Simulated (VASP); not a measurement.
# How long does PBE0 take for FeZn?

The system is a crystal of composition FeZn. A run at the PBE0 level (2 atoms, 4×4×4 k mesh) took 2.6 min in VASP, with 1 MPI rank on an Intel Xeon Platinum 8488C (Sapphire Rapids).

Starting cell: 2 atoms, space group Pm-3m, edges of 3.010 Å, angles of 90°, 13.63 Å³ per atom. Relaxations of cell and atoms, run with VASP 6.6.1. Further output: populations. Settings: plane waves to 600 eV with PAW (Fe, Zn); a 9×9×9 k mesh; spin-polarised.

| Method | Relaxed volume (Å³/atom) | Gap (eV) | Net moment (μB) | Wall time | Hardware |
| --- | --- | --- | --- | --- | --- |
| PBE | 12.76 | none | 2.34 | 65 s | 1 MPI rank, Intel Xeon Platinum 8259CL (Cascade Lake) |
| r²SCAN | 12.68 | none | 2.65 | 2.3 min | 1 MPI rank, Intel Xeon Platinum 8488C (Sapphire Rapids) |

No cost ratio is given, since the runs differ in hardware and settings. The cell relaxes to 12.68 Å³ per atom with r²SCAN, against 12.76 with PBE.

Another cell: 2 atoms, space group Pm-3m, edges of 2.853 Å, angles of 90°, 11.62 Å³ per atom. Single point, run with VASP 6.6.1. Settings: plane waves to 520 eV with PAW (Fe, Zn); a 4×4×4 k mesh; no spin polarisation. PBE0 took 2.6 min with 1 MPI rank on an Intel Xeon Platinum 8488C (Sapphire Rapids). Result: no gap, pressure −2.4 GPa.

The time of PBE0 includes a first step with PBE, which took 3.1 s. A busy host probably lengthened the run of PBE0.

Each step of the PBE0 run was launched with `mpirun -np 1 vasp_std > vasp.out`.

Each time is the wall time of a single run on a shared host, where other jobs can slow it. The 4×4×4 mesh is coarse, and a denser one would cost more. Results belong to these settings; their convergence is not shown here.
